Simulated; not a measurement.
# How long does r²SCAN take for C5H7BO3?

C5H7BO3 (SMILES BC1(C=C)COC(=O)O1) has 16 atoms, and is taken here as neutral and with spin multiplicity 1. A run at the r²SCAN-D4/def2-SVP level (161 basis functions) needed 5.4 s, on 2 threads of an Arm Neoverse V1. Every run below took under ten seconds.

Neighbour distances include: C–O 1.19 to 1.43 Å, C–C 1.33 to 1.54 Å, B–C 1.57 Å, C–H 1.08 to 1.10 Å. Single points, computed with an electronic-structure code. Hardware for each run: 2 threads of an Arm Neoverse V1.
- r²SCAN-D4 (def2-SVP, 161 functions; no search from other starts): 5.4 s; energy −444.65052 hartree, HOMO–LUMO gap 4.20 eV
- HF (STO-3G, 52 functions): 0.47 s; energy −436.95964 hartree

No ratio is drawn from the two times, since the runs differ in settings.

The r²SCAN-D4/def2-SVP run was launched with `dft run input.yaml --threads 2 --pin off --max-ram 5220MiB --events-out events.jsonl --progress --plain --runs-dir runs`.

Each time is the wall time of a single run on a shared host, where other jobs can slow it. The program was a development build of December 2026, and later builds may differ in speed. Unless noted, its times include a search for a lower state from other starts. Results belong to these settings; their convergence is not shown here.
